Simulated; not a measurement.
# LiBSiH5S at 6 levels of theory: results, times and hardware

LiBSiH5S has 9 atoms, and is taken here with a charge of +1 and with spin multiplicity 1. A run at the CCSD(T)/def2-TZVPP level (204 basis functions) took 43 s, on 2 threads of an Arm Neoverse V2. Every run below took under a minute.

Neighbour distances include: B–S 1.94 Å, B–Si 1.97 Å, Li–Si 2.57 Å, S–H 1.35 Å. Single points, run with an electronic-structure code. Settings: def2-TZVPP (204 functions). Each one ran with 2 threads of an Arm Neoverse V2.

| Method | Energy (hartree) | Correlation energy (hartree) | HOMO–LUMO gap (eV) | Wall time | Notes |
| --- | --- | --- | --- | --- | --- |
| PBE-D4 | −722.43323 | – | – | 2.2 s |  |
| r²SCAN-D4 | −722.74093 | – | – | 4.7 s |  |
| B3LYP-D4 | −722.88490 | – | – | 3.2 s |  |
| PBE0-D4 | −722.50665 | – | 3.76 | 3.0 s |  |
| ωB97M-V | −722.74019 | – | – | 10 s |  |
| CCSD(T) | −721.81020 | −0.52642 | – | 43 s | 11 frozen orbitals |

At the same numerical settings on the same kind of machine, r²SCAN-D4 took about 2.2 times as long as PBE-D4, ωB97M-V about 4.6 times and CCSD(T) about 20 times.

The CCSD(T) run was launched with `dft run in.yaml --threads 2 --pin off --events-out ev --progress --plain --max-ram 4352MiB`.

Times are wall-clock times, each measured once on a host shared with other jobs, which makes it rough. The times of the program are those of a development build of December 2026. Unless noted, its times include a search for a lower state from other starts. Results belong to these settings; their convergence is not shown here.
